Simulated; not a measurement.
What PBEsol and r²SCAN cost for Ge29Si3

The system is a periodic cell of composition Ge29Si3. A run at the r²SCAN level (32 atoms, 3×3×3 k mesh) took 1.7 min, on 12 threads of an Arm Neoverse N1. Every run below took under five minutes.

Starting cell: 32 atoms, space group C2, edges of 9.800 Å, angles of 109.5°, 22.64 Å³ per atom. Relaxation of the atoms, run with an electronic-structure code. Settings: plane waves to 420 eV with PAW; a 4×4×4 k mesh; no spin polarisation. PBEsol took 4.4 min on 12 threads of an Arm Neoverse N1. Result: gap 0.11 eV.

Cell: 32 atoms, space group C2, edges of 9.800 Å, angles of 109.5°, 22.64 Å³ per atom. Single point with analysis of states, run with an electronic-structure code. Settings: plane waves to 500 eV with PAW; a 3×3×3 k mesh; no spin polarisation. r²SCAN took 1.7 min on 12 threads of an Arm Neoverse N1. Result: gap 0.63 eV.

The r²SCAN run was launched with:
    dft run input.yaml --threads 12 --pin off --max-ram 24576MiB --backend cpu --events-out ev --progress --plain --runs-dir out

Times are wall-clock times, each measured once on a host shared with other jobs, which makes it rough. The times of the program are those of a development build of December 2026. Gaps are read on the k mesh, which can miss the band edges. The results hold for the settings shown, and need not be converged.
